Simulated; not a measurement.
# Ag2ZnSnSe4: results and run times by method

The system is a crystal of composition Ag2ZnSnSe4. A relaxation of cell and atoms at the r²SCAN level (8 atoms, 8×8×8 k mesh) finished in 9.8 min, on 2 threads of an AMD EPYC 7R43 (Zen 3). Every run below took under ten minutes.

Starting cell: 8 atoms, space group I-42m, edges of 7.537 Å, angles of 133.8°, 133.8° and 67.4°, 27.43 Å³ per atom. Relaxations of cell and atoms, computed with an electronic-structure code. Further output: fields on a grid. Settings: an 8×8×8 k mesh; no spin polarisation.

| Method | Basis | Relaxed volume (Å³/atom) | Gap (eV) | Wall time | Hardware |
| --- | --- | --- | --- | --- | --- |
| PBEsol | PAW, 420 eV | 25.63 | none | 6.6 min | 2 threads, Arm Neoverse V1 |
| r²SCAN | PAW, 500 eV | 26.33 | 0.11 | 9.8 min | 2 threads, AMD EPYC 7R43 (Zen 3) |

No ratio is drawn from the two times, since the runs differ in hardware and settings.

The r²SCAN run was launched with `dft run input.yaml --threads 2 --pin off --max-ram 5120MiB --backend cpu --events-out ev --progress --plain --runs-dir out`.

Times are wall-clock times, each measured once on a host shared with other jobs, which makes it rough. The times of the program are those of a development build of December 2026. Gaps are read on the k mesh, which can miss the band edges. Results belong to these settings; their convergence is not shown here.
